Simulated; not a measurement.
# Timings for C11H11ORu: PBE, PBE0 and more

C11H11ORu has 24 atoms, and is taken here with a charge of +2 and with spin multiplicity 2. A run at the PBE0-D4/def2-TZVP level (478 basis functions) took 8.2 min, on 4 threads of an Intel Xeon Platinum 8488C (Sapphire Rapids).

Neighbour distances include: Ru–C 2.18 to 2.30 Å, C–O 1.34 Å, C–C 1.43 to 1.44 Å, O–H 0.98 Å. Single points, computed with an electronic-structure code. Settings: def2-TZVP (478 functions); unrestricted; no search from other starts; core potential. Hardware for each run: 4 threads of an Intel Xeon Platinum 8488C (Sapphire Rapids).

| Method | Energy (hartree) | Wall time | Notes |
| --- | --- | --- | --- |
| PBE-D4 | −594.95284 | 44 s | started from an earlier run |
| r²SCAN-D4 | −595.29408 | 2.5 min | started from an earlier run |
| PBE0-D4 | −594.94251 | 8.2 min |  |

No ratio to PBE-D4 is drawn for r²SCAN-D4 or PBE0-D4, because of different settings or a start from an earlier run.

The PBE0-D4 run was launched with `dft run in.yaml --threads 4 --pin off --events-out ev --progress --plain --max-ram 9574MiB`.

Times are wall-clock times, each measured once on a shared host, where other jobs can slow it. The program was a development build of December 2026, and later builds may differ in speed. Results belong to these settings; their convergence is not shown here.
